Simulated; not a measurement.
# PdNi3B at 2 levels of theory: results, times and hardware

The system is a crystal of composition PdNi3B. A run at the r²SCAN level (5 atoms, 10×10×10 k mesh) finished in 35 s, on 1 thread of an Intel Xeon at 2.5 GHz (Skylake/Cascade Lake). Every run below took under five minutes.

Cell: 5 atoms, space group Pm-3m, edges of 3.843 Å, angles of 90°, 11.35 Å³ per atom. Single points with forces and stress, run with an electronic-structure code. Settings: a 10×10×10 k mesh. Hardware for each run: 1 thread of an Intel Xeon at 2.5 GHz (Skylake/Cascade Lake).

| Method | Basis | Gap (eV) | Pressure (GPa) | Wall time | Notes |
| --- | --- | --- | --- | --- | --- |
| PBE | PAW, 420 eV | none | 0.0 | 60 s | spin-polarised; also populations |
| r²SCAN | PAW, 500 eV | none | −5.7 | 35 s | no spin polarisation |

No cost ratio is given, since the runs differ in settings.

The r²SCAN run was launched with `dft run input.yaml --threads 1 --pin off --max-ram 2560MiB --backend cpu --events-out ev --progress --plain --runs-dir out`.

Each time is the wall time of a single run on a host shared with other jobs, which makes it rough. The program was a development build of December 2026, and later builds may differ in speed. Some runs may not have reached the lowest state. The results hold for the settings shown, and need not be converged.
